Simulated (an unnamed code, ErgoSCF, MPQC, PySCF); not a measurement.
# Timings for MgH2O: PBE, CCSD(T) and more

MgH2O (SMILES [OH][MgH]) has 4 atoms, and is taken here as neutral and with spin multiplicity 1. A run at the CCSD(T)/def2-QZVPP level (180 basis functions) finished in 7.5 s in the unnamed code, on 4 threads of an Arm Neoverse V1.

Neighbour distances: Mg–O 1.76 Å, Mg–H 1.69 Å, O–H 0.95 Å. Single points, run with the unnamed code. Each one ran with 4 threads of an Arm Neoverse V1.

| Method | Basis | Energy (hartree) | Correlation energy (hartree) | HOMO–LUMO gap (eV) | Dipole (D) | Wall time | Notes |
| --- | --- | --- | --- | --- | --- | --- | --- |
| LDA | def2-TZVPP (91 functions) | −275.05474 | – | 5.08 | – | 0.25 s |  |
| BLYP-D4 | def2-TZVPP (91 functions) | −276.56011 | – | 4.93 | – | 0.35 s |  |
| B97M-V | def2-TZVPP (91 functions) | −276.49832 | – | 5.42 | – | 1.4 s |  |
| r²SCAN-D4 | def2-TZVPP (91 functions) | −276.49706 | – | 5.89 | 0.70 | 0.95 s | also forces |
| HSE06-D4 | def2-TZVPP (91 functions) | −276.36276 | – | 6.60 | – | 0.50 s |  |
| PBE0-D4 | def2-TZVPP (91 functions) | −276.37213 | – | 7.37 | – | 0.40 s |  |
| r²SCAN0-D4 | def2-TZVPP (91 functions) | −276.47905 | – | 7.83 | – | 0.85 s |  |
| PBE-QIDH | def2-TZVPP (91 functions) | −276.32888 | – | – | – | 0.60 s | 2 frozen orbitals |
| RPA@PBE | def2-TZVPP (91 functions) | −276.38258 | −0.70674 | – | – | 0.80 s | 2 frozen orbitals |
| CCSD(T) | def2-TZVPP (91 functions) | −276.17488 | −0.48032 | – | – | 0.95 s | 2 frozen orbitals |
| CCSD(T) | def2-QZVPP (180 functions) | −276.25220 | −0.54427 | – | – | 7.5 s | 2 frozen orbitals |

No ratio to LDA/def2-TZVPP is drawn for the higher levels, because of different settings or a very short run.

Another geometry was used too. Neighbour distances: Mg–O 1.68 Å, Mg–H 1.53 Å, O–H 0.95 Å. Single points with forces, run with MPQC 2.3.1. Settings: started from an earlier run. Each one ran with 1 thread of an Intel Xeon 6975P-C (Granite Rapids).

| Method | Basis | Energy (hartree) | Correlation energy (hartree) | HOMO–LUMO gap (eV) | Notes |
| --- | --- | --- | --- | --- | --- |
| PBE | def2-TZVP (75 functions) | −276.34075 | – | 5.46 |  |
| PBE0 | 6-311G** (56 functions) | −276.34301 | – | 7.64 |  |
| MP2 | 6-31G (26 functions) | −275.75449 | −0.14706 | – | 2 frozen orbitals |

No ratio to PBE/def2-TZVP is drawn for PBE0/6-311G** or MP2/6-31G, since the runs differ in settings.

Neighbour distances: Mg–O 1.76 Å, Mg–H 1.69 Å, O–H 0.95 Å. Single points, computed with PySCF 2.14.0. Settings: def2-TZVPP (91 functions). Each run used 1 thread of an Intel Xeon Platinum 8259CL (Cascade Lake).

| Method | Energy (hartree) | Correlation energy (hartree) | HOMO–LUMO gap (eV) | Dipole (D) | Notes |
| --- | --- | --- | --- | --- | --- |
| PBE-D4 | −276.35380 | – | 5.02 | 0.60 |  |
| r²SCAN-D4 | −276.49706 | – | 5.89 | 0.70 |  |
| B3LYP-D4 | −276.59150 | – | 6.82 | 0.61 |  |
| B2PLYP | −276.44938 | – | – | – | 2 frozen orbitals |
| CCSD(T) | −276.17488 | −0.48031 | – | – | 2 frozen orbitals |

No ratio to PBE-D4 is drawn for the higher levels, since the runs differ in settings.

Neighbour distances: Mg–O 1.68 Å, Mg–H 1.53 Å, O–H 0.95 Å. Single points, computed with ErgoSCF 3.8. Hardware for each run: 1 thread of an Arm Neoverse V1.

| Method | Basis | Energy (hartree) | Dipole (D) |
| --- | --- | --- | --- |
| BP86 | cc-pVDZ (42 functions) | −276.52360 | 1.08 |
| PBE0 | cc-pVTZ (92 functions) | −276.36145 | 0.80 |

The CCSD(T)/def2-QZVPP run was launched with `dft run in.yaml --threads 4 --pin off --events-out ev --progress --plain --max-ram 10444MiB`.

Each time is the wall time of a single run on a shared host, where other jobs can slow it. The unnamed code was a development build of December 2026, and later builds may differ in speed. Unless noted, its times include a search for a lower state from other starts. Results belong to these settings; their convergence is not shown here.
